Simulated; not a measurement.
CuH4: results and run times by method

CuH4 has 5 atoms, and is taken here as neutral and with spin multiplicity 2. A run at the CCSDT(Q)/def2-TZVPP level (120 basis functions) took 3.7 min, on one NVIDIA H100 GPU and 2 threads of an AMD EPYC 7R13 (Zen 3). Every run below took under five minutes.

Neighbour distances: Cu–H 1.57 Å. Single points, computed with an electronic-structure code. Settings: unrestricted.

Method    Basis                       Energy (hartree)  Correlation energy (hartree)  Wall time  Hardware                                            Notes
PBE       def2-TZVPP (120 functions)  −1642.56630       –                             6.0 s      1 × NVIDIA H100 + 2 threads, AMD EPYC 7R13 (Zen 3)
r²SCAN    def2-TZVPP (120 functions)  −1642.80490       –                             7.0 s      1 × NVIDIA H100 + 2 threads, AMD EPYC 7R13 (Zen 3)
HF        def2-TZVPP (120 functions)  −1641.09820       –                             2.8 s      1 thread, AMD EPYC 7R13 (Zen 3)
B3LYP     def2-TZVPP (120 functions)  −1642.86904       –                             7.5 s      1 × NVIDIA H100 + 2 threads, AMD EPYC 7R13 (Zen 3)
PBE0      def2-TZVPP (120 functions)  −1642.55830       –                             8.0 s      1 × NVIDIA H100 + 2 threads, AMD EPYC 7R13 (Zen 3)
ωB97M-V   def2-TZVPP (120 functions)  −1642.69126       –                             10 s       1 × NVIDIA H100 + 2 threads, AMD EPYC 7R13 (Zen 3)
B2PLYP    def2-TZVPP (120 functions)  −1642.52274       –                             6.5 s      1 × NVIDIA H100 + 2 threads, AMD EPYC 7R13 (Zen 3)  9 frozen orbitals
MP2       STO-3G (22 functions)       −1622.56922       −0.06075                      2.3 s      1 thread, Arm Neoverse V2                           9 frozen orbitals
RPA@PBE   def2-TZVPP (120 functions)  −1641.86135       −0.80530                      6.0 s      1 × NVIDIA H100 + 2 threads, AMD EPYC 7R13 (Zen 3)  9 frozen orbitals
CCSD(T)   def2-TZVPP (120 functions)  −1641.67351       −0.57530                      27 s       1 × NVIDIA H100 + 2 threads, AMD EPYC 7R13 (Zen 3)  9 frozen orbitals
CCSDT(Q)  def2-TZVPP (120 functions)  −1641.67227       −0.57405                      3.7 min    1 × NVIDIA H100 + 2 threads, AMD EPYC 7R13 (Zen 3)  9 frozen orbitals

No ratio to PBE/def2-TZVPP is drawn for the higher levels, because of different hardware or settings or searches for a lower state. ⟨S²⟩ of the unrestricted determinant reaches 1.87, against 0.75 for a pure spin state. CCSDT(Q)/def2-TZVPP lies 1.24 millihartree above CCSD(T)/def2-TZVPP.

The CCSDT(Q)/def2-TZVPP run was launched with:
    dft run in.yaml --threads 2 --pin off --events-out ev --progress --plain --max-ram 24576MiB --backend cuda --devices 0, --max-vram 18GiB

Times are wall-clock times, each measured once on a host shared with other jobs, which makes it rough. Other jobs may have used the GPU too. The times of the program are those of a development build of December 2026. Unless noted, its times include a search for a lower state from other starts. Results belong to these settings; their convergence is not shown here.
